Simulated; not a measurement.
# The cost of calculations on CH4BrF3GeSi

CH4BrF3GeSi (SMILES FC(F)(F)[SiH]([GeH3])Br) has 11 atoms, and is taken here as neutral and with spin multiplicity 1. A run at the CCSD(T)/def2-SVP level (158 basis functions) took 3.4 min, on 2 threads of an Intel Xeon at 2.5 GHz (Skylake/Cascade Lake). Every run below took under five minutes.

Neighbour distances include: Si–Br 2.22 Å, Ge–Si 2.38 Å, Si–C 1.94 Å, C–F 1.33 to 1.35 Å. Single points, computed with an electronic-structure code. Hardware for each run: 2 threads of an Intel Xeon at 2.5 GHz (Skylake/Cascade Lake).

| Method | Basis | Energy (hartree) | Correlation energy (hartree) | HOMO–LUMO gap (eV) | Dipole (D) | Wall time | Notes |
| --- | --- | --- | --- | --- | --- | --- | --- |
| PBE0 | def2-SVPD (224 functions) | −5278.84082 | – | 7.34 | 2.22 | 30 s | also forces |
| MP2 | def2-TZVPP (318 functions) | −5276.99425 | −1.55339 | – | – | 51 s | 27 frozen orbitals |
| CCSD(T) | def2-SVP (158 functions) | −5275.63423 | −1.29905 | – | – | 3.4 min | 27 frozen orbitals |

No ratio to PBE0/def2-SVPD is drawn for MP2/def2-TZVPP or CCSD(T)/def2-SVP, since the runs differ in settings.

Another geometry was used too. Neighbour distances include: Si–Br 2.21 Å, Ge–Si 2.33 Å, Si–C 1.93 Å, C–F 1.34 to 1.35 Å. Single point, run with an electronic-structure code. Settings: def2-SVP (158 functions); no search from other starts. r²SCAN-D4 took 9.3 s on 2 threads of an Intel Xeon at 2.5 GHz (Skylake/Cascade Lake). Result: energy −5279.62974 hartree, HOMO–LUMO gap 6.00 eV.

The CCSD(T)/def2-SVP run was launched with `dft run input.yaml --threads 2 --pin off --max-ram 5220MiB --events-out events.jsonl --progress --plain --runs-dir runs`.

Times are wall-clock times, each measured once on a host shared with other jobs, which makes it rough. The program was a development build of December 2026, and later builds may differ in speed. Unless noted, its times include a search for a lower state from other starts. The results hold for the settings shown, and need not be converged.
